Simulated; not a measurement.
# Mo17BiHS36 at 4 levels of theory: results, times and hardware

The system is a supercell of composition Mo17BiHS36. A run at the HSE06 level (55 atoms, 1×1×1 shifted k mesh) finished in 96 s, on 8 threads of an Intel Xeon 6975P-C (Granite Rapids), building on an earlier run. Every run below took under five minutes.

Cell: 55 atoms, edges of 9.367, 9.367 and 12.083 Å, angles of 90°, 90° and 120°, 16.69 Å³ per atom. Single points with forces, run with an electronic-structure code. Settings: a 1×1×1 shifted k mesh; no spin polarisation. Each one ran with 8 threads of an Intel Xeon 6975P-C (Granite Rapids).

| Method | Basis | Gap (eV) | Largest force (eV/Å) | Wall time | Notes |
| --- | --- | --- | --- | --- | --- |
| LDA | PAW (an earlier set), 420 eV | 0.19 | 0.468 | 4.7 s |  |
| PBE | PAW (an earlier set), 550 eV | 0.20 | 0.023 | 8.8 s |  |
| r²SCAN | PAW (an earlier set), 500 eV | 0.23 | 0.366 | 9.6 s |  |
| HSE06 | PAW (an earlier set), 420 eV | – | 0.632 | 96 s | started from an earlier run; also populations and analysis of states |

No ratio to PBE is drawn for r²SCAN or HSE06, since the runs differ in settings. At one k point in this cell, the results of HSE06 may be off.

The HSE06 run was launched with `dft run input.yaml --threads 8 --pin off --max-ram 18841MiB --backend cpu --events-out ev --progress --plain --runs-dir out`.

Times are wall-clock times, each measured once on a shared host, where other jobs can slow it. The program was a development build of December 2026, and later builds may differ in speed. Gaps lie between the cell's highest filled and lowest empty level on the k mesh. The 1×1×1 mesh is coarse, and a denser one would cost more. Results belong to these settings; their convergence is not shown here.
